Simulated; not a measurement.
# C7H15NO at 11 levels of theory: results, times and hardware

C7H15NO (SMILES CN(C)C(=O)C(C)(C)C) has 24 atoms, and is taken here as neutral and with spin multiplicity 1. A run at the CCSD(T)/def2-TZVPP level (489 basis functions) finished in 60 s, on one NVIDIA H100 GPU and 5 threads of an AMD EPYC 7R13 (Zen 3). Every run below took under five minutes.

Neighbour distances: C–O 1.22 Å, C–N 1.37 to 1.44 Å, C–C 1.53 to 1.54 Å, C–H 1.08 to 1.10 Å. Single points, run with an electronic-structure code. Each run used one NVIDIA H100 GPU and 5 threads of an AMD EPYC 7R13 (Zen 3).

| Method | Basis | Energy (hartree) | Correlation energy (hartree) | HOMO–LUMO gap (eV) | Dipole (D) | Wall time | Notes |
| --- | --- | --- | --- | --- | --- | --- | --- |
| LDA | def2-TZVPP (489 functions) | −402.34349 | – | 5.08 | – | 7.0 s |  |
| BLYP-D4 | def2-TZVPP (489 functions) | −405.76947 | – | 5.13 | – | 7.5 s |  |
| B97M-V | def2-TZVPP (489 functions) | −405.89716 | – | 5.91 | – | 8.0 s |  |
| r²SCAN-D4 | def2-TZVPP (489 functions) | −405.68486 | – | 5.70 | 3.42 | 8.5 s | also forces |
| HSE06-D4 | def2-TZVPP (489 functions) | −405.42685 | – | 6.88 | – | 7.0 s |  |
| PBE0-D4 | def2-TZVPP (489 functions) | −405.45185 | – | 7.67 | – | 6.0 s |  |
| r²SCANh-D4 | def2-TZVPP (489 functions) | −405.66729 | – | 6.70 | – | 4.8 s |  |
| PBE-QIDH | def2-TZVPP (489 functions) | −405.38087 | – | – | – | 5.5 s | 9 frozen orbitals |
| MP2 | def2-QZVPP (963 functions) | −405.06086 | −1.76745 | – | – | 12 s | 9 frozen orbitals |
| RPA@PBE | def2-TZVPP (489 functions) | −405.88604 | −2.70742 | – | – | 7.5 s | 9 frozen orbitals |
| CCSD(T) | def2-TZVPP (489 functions) | −405.07588 | −1.80097 | – | – | 60 s | 9 frozen orbitals |

No ratio to LDA/def2-TZVPP is drawn for the higher levels, because of different settings or a GPU on a shared host.

The CCSD(T)/def2-TZVPP run was launched with `dft run in.yaml --threads 5 --pin off --events-out ev --progress --plain --max-ram 66560MiB --backend cuda --devices 0, --max-vram 37GiB`.

Times are wall-clock times, each measured once on a shared host, where other jobs can slow it. Other jobs may have used the GPU too. The program was a development build of December 2026, and later builds may differ in speed. Unless noted, its times include a search for a lower state from other starts. The results hold for the settings shown, and need not be converged.
